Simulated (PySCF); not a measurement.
How long does PBE0 take for C9H7?

C9H7 (SMILES c1ccc2[cH-]ccc2c1) has 16 atoms, and is taken here with a charge of −1 and with spin multiplicity 1. A TDDFT calculation at the PBE0/def2-SVPD level (236 basis functions) finished in 65 s in PySCF, on 1 thread of an Arm Neoverse V1.

Neighbour distances: C–C 1.38 to 1.45 Å, C–H 1.08 to 1.09 Å. TDDFT calculations with polarisability, run with PySCF 2.14.0 (with in-house routines). Settings: density fitting. Each one ran with 1 thread of an Arm Neoverse V1.

Method   Basis                         Lowest singlet excitation (eV)  HOMO–LUMO gap (eV)  Wall time  Notes
HCTH407  ANO-RCC-VDZP (161 functions)  2.37                            2.38                1.8 min    3 singlets and 2 triplets; Tamm–Dancoff
PBE0     def2-SVPD (236 functions)     3.52                            4.58                65 s       6 singlets and 2 triplets; also fields on a grid

No ratio is drawn from the two times, since the runs differ in settings.

Times are wall-clock times, each measured once on a host shared with other jobs, which makes it rough. The results hold for the settings shown, and need not be converged.
